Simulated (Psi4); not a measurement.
# What PBE and DSD-PBEP86 cost for BPH3F

BPH3F (SMILES FBP) has 6 atoms, and is taken here as neutral and with spin multiplicity 1. A run at the DSD-PBEP86/def2-SVPD level (91 basis functions) finished in 20 s in Psi4, on 1 thread of an Intel Xeon Platinum 8259CL (Cascade Lake). Every run below took under five minutes.

Neighbour distances: B–P 1.89 Å, B–F 1.32 Å, P–H 1.38 Å, B–H 1.17 Å. Single points, run with Psi4 1.11.

| Method | Basis | Energy (hartree) | HOMO–LUMO gap (eV) | Dipole (D) | Wall time | Hardware | Notes |
| --- | --- | --- | --- | --- | --- | --- | --- |
| PBE | def2-SVPD (91 functions) | −467.38867 | 4.40 | 0.96 | 14 s | 1 thread, Intel Xeon Platinum 8488C (Sapphire Rapids) |  |
| revPBE | def2-SVPD (91 functions) | −467.58340 | 4.45 | 0.94 | 13 s | 1 thread, Intel Xeon Platinum 8488C (Sapphire Rapids) |  |
| TPSS | def2-SVPD (91 functions) | −467.73360 | 4.67 | 0.95 | 28 s | 1 thread, Intel Xeon Platinum 8488C (Sapphire Rapids) |  |
| r²SCAN | def2-SVPD (91 functions) | −467.60172 | 5.00 | 1.01 | 28 s | 1 thread, Intel Xeon Platinum 8488C (Sapphire Rapids) | also forces |
| HF | 3-21G (37 functions) | −464.21720 | 13.10 | 1.43 | 3.3 s | 1 thread, Intel Xeon Platinum 8259CL (Cascade Lake) |  |
| B3LYP | 6-31G* (55 functions) | −467.88550 | 6.35 | 0.98 | 14 s | 1 thread, Intel Xeon Platinum 8488C (Sapphire Rapids) | Cartesian functions; also forces |
| HSE06 | def2-SVPD (91 functions) | −467.45543 | 5.75 | 1.03 | 87 s | 1 thread, Intel Xeon Platinum 8259CL (Cascade Lake) | also forces |
| DSD-PBEP86 | def2-SVPD (91 functions) | −467.15990 | – | – | 20 s | 1 thread, Intel Xeon Platinum 8259CL (Cascade Lake) | 7 frozen orbitals; density fitting for correlation |

With matching settings and hardware, TPSS/def2-SVPD took about 2.1 times as long as revPBE/def2-SVPD. No ratio to revPBE/def2-SVPD is drawn for the other higher levels, since the runs differ in hardware or settings.

The DSD-PBEP86/def2-SVPD run was launched with `psi4 job.in job.out -n 1`.

Each time is the wall time of a single run on a shared host, where other jobs can slow it. The results hold for the settings shown, and need not be converged.
